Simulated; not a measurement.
# How long does CCSD(T) take for C5H5BOSe?

C5H5BOSe (SMILES Bc1[se]ccc1C=O) has 13 atoms, and is taken here as neutral and with spin multiplicity 1. A run at the CCSD(T)/def2-SVP level (155 basis functions) needed 2.8 min, on 2 threads of an Intel Xeon at 2.5 GHz (Skylake/Cascade Lake). Every run below took under five minutes.

Neighbour distances include: C–Se 1.86 to 1.89 Å, C–O 1.21 Å, C–C 1.37 to 1.48 Å, B–C 1.52 Å. Single points, computed with an electronic-structure code. Hardware for each run: 2 threads of an Intel Xeon at 2.5 GHz (Skylake/Cascade Lake).
- MP2 (def2-TZVPP, 335 functions; 16 frozen orbitals): 60 s; energy −2693.09478 hartree, correlation energy −1.38667 hartree
- CCSD(T) (def2-SVP, 155 functions; 16 frozen orbitals): 2.8 min; energy −2692.31018 hartree, correlation energy −1.23039 hartree

No ratio is drawn from the two times, since the runs differ in settings.

Another geometry was used too. Neighbour distances include: C–Se 1.85 to 1.88 Å, C–O 1.21 Å, C–C 1.36 to 1.46 Å, B–C 1.53 Å. Single point, run with an electronic-structure code. Settings: def2-SVP (155 functions); no search from other starts. r²SCAN-D4 took 7.5 s on 2 threads of an Intel Xeon at 2.5 GHz (Skylake/Cascade Lake). Result: energy −2694.45016 hartree, HOMO–LUMO gap 2.62 eV.

The CCSD(T)/def2-SVP run was launched with `dft run input.yaml --threads 2 --pin off --max-ram 5220MiB --events-out events.jsonl --progress --plain --runs-dir runs`.

Times are wall-clock times, each measured once on a shared host, where other jobs can slow it. The program was a development build of December 2026, and later builds may differ in speed. Unless noted, its times include a search for a lower state from other starts. The results hold for the settings shown, and need not be converged.
